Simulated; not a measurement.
# Timings for C4H6O: LDA and LC-ωPBE

C4H6O has 11 atoms, and is taken here with a charge of −1 and with spin multiplicity 2. A run at the LC-ωPBE/aug-cc-pVTZ level (368 basis functions) finished in 26 s, on 4 threads of an Arm Neoverse V1. Every run below took under a minute.

Neighbour distances: C–O 1.39 Å, C–C 1.31 to 1.52 Å, O–H 0.96 Å, C–H 1.09 Å. Single point, run with an electronic-structure code. Settings: aug-pcseg-2 (368 functions); unrestricted; scalar-relativistic. LDA took 36 s on 4 threads of an Arm Neoverse V1. Result: energy −229.37703 hartree.

Another geometry was used too. Neighbour distances: C–O 1.48 Å, C–C 1.06 to 1.38 Å, C–H 1.00 to 1.34 Å. No bond of normal length joins C4H5O and H, which come within 1.22 Å. The geometry need not be a minimum. Single point, run with an electronic-structure code. Settings: aug-cc-pVTZ (368 functions); unrestricted; no search from other starts. LC-ωPBE took 26 s on 4 threads of an Arm Neoverse V1. Result: energy −230.67267 hartree.

The LC-ωPBE/aug-cc-pVTZ run was launched with `dft run in.yaml --threads 4 --pin off --events-out ev --progress --plain --max-ram 10444MiB`.

Each time is the wall time of a single run on a shared host, where other jobs can slow it. The program was a development build of December 2026, and later builds may differ in speed. Unless noted, its times include a search for a lower state from other starts. The results hold for the settings shown, and need not be converged.
